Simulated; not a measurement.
# Al8C3N4 at 2 levels of theory: results, times and hardware

The system is a crystal of composition Al8C3N4. A run at the r²SCAN level (15 atoms, 12×12×12 k mesh) needed 2.7 min, on 1 thread of an Intel Xeon Platinum 8488C (Sapphire Rapids).

Starting cell: 15 atoms, space group R-3m, edges of 18.677 Å, angles of 9.9°, 11.22 Å³ per atom. Relaxation of cell and atoms, computed with an electronic-structure code. Settings: plane waves to 420 eV with PAW; a 12×12×12 k mesh; no spin polarisation. PBE took 15 min on 1 thread of an Intel Xeon at 2.5 GHz (Skylake/Cascade Lake). Result: relaxed volume 11.22 Å³/atom, no gap.

Another cell: 15 atoms, space group R-3m, edges of 18.450 Å, angles of 10°, 10.93 Å³ per atom. Single point with forces, stress, populations, fields on a grid and field gradients, computed with an electronic-structure code. Settings: plane waves to 500 eV with PAW; a 12×12×12 k mesh; no spin polarisation. r²SCAN took 2.7 min on 1 thread of an Intel Xeon Platinum 8488C (Sapphire Rapids). Result: no gap, pressure 0.6 GPa, largest force 0.214 eV/Å.

The r²SCAN run was launched with `dft run input.yaml --threads 1 --pin off --max-ram 3072MiB --backend cpu --events-out ev --progress --plain --runs-dir out`.

Each time is the wall time of a single run on a host shared with other jobs, which makes it rough. The times of the program are those of a development build of December 2026. The results hold for the settings shown, and need not be converged.
